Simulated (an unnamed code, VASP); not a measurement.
# How long does r²SCAN take for PdGeS3?

The system is a crystal of composition PdGeS3. A relaxation of cell and atoms at the r²SCAN+rVV10 level (5 atoms, 8×8×8 k mesh) took 3.2 min in the unnamed code, on 2 threads of an Intel Xeon at 2.7 GHz.

Starting cell: 5 atoms, space group R3m, edges of 8.654 Å, angles of 23.7°, 18.37 Å³ per atom. Relaxation of cell and atoms, computed with the unnamed code. Settings: plane waves to 500 eV with PAW; an 8×8×8 k mesh; no spin polarisation. r²SCAN+rVV10 took 3.2 min on 2 threads of an Intel Xeon at 2.7 GHz. Result: relaxed volume 18.55 Å³/atom, no gap.

Another cell: 10 atoms, edges of 8.636, 17.245 and 8.638 Å, angles of 23.8°, 18.35 Å³ per atom. Single point with forces, stress and fields on a grid, run with VASP 6.6.1. Settings: plane waves to 500 eV with PAW (Ge_d, Pd, S); a 6×4×6 k mesh; no spin polarisation; PBEsol. Result: no gap, pressure −0.1 GPa, largest force 0.013 eV/Å.

The r²SCAN+rVV10 run was launched with `dft run input.yaml --threads 2 --pin off --max-ram 2211MiB --backend cpu --events-out ev --progress --plain --runs-dir out`.

Each time is the wall time of a single run on a host shared with other jobs, which makes it rough. The unnamed code was a development build of December 2026, and later builds may differ in speed. Results belong to these settings; their convergence is not shown here.
